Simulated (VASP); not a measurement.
Hg2TeO3 at 2 levels of theory: results, times and hardware

The system is a crystal of composition Hg2TeO3. A run at the r²SCAN level (12 atoms, 2×1×3 k mesh) took 3.0 min in VASP, with 1 MPI rank on an Intel Xeon. Every run below took under five minutes.

Cell: 12 atoms, space group Pma2, edges of 5.958, 10.576 and 3.749 Å, angles of 90°, 19.69 Å³ per atom. Single points with forces and stress, run with VASP 6.6.1. Settings: plane waves to 520 eV with PAW (Hg, O, Te); a 2×1×3 k mesh; no spin polarisation. Each run used 1 MPI rank on an Intel Xeon.

Method  Gap (eV)  Pressure (GPa)  Largest force (eV/Å)  Wall time
PBE     1.95      11.0            5.723                 72 s
r²SCAN  2.20      7.4             5.033                 3.0 min

At the same numerical settings on the same kind of machine, r²SCAN took about 2.5 times as long as PBE. The gap is 0.25 eV wider with r²SCAN than with PBE. The forces show that the atoms are well away from equilibrium. The time of r²SCAN includes a first step with PBE, which took 58 s.

Each step of the r²SCAN run was launched with:
    mpirun -np 1 vasp_std > vasp.out

Each time is the wall time of a single run on a shared host, where other jobs can slow it. Gaps are read on the k mesh, which can miss the band edges. The results hold for the settings shown, and need not be converged.
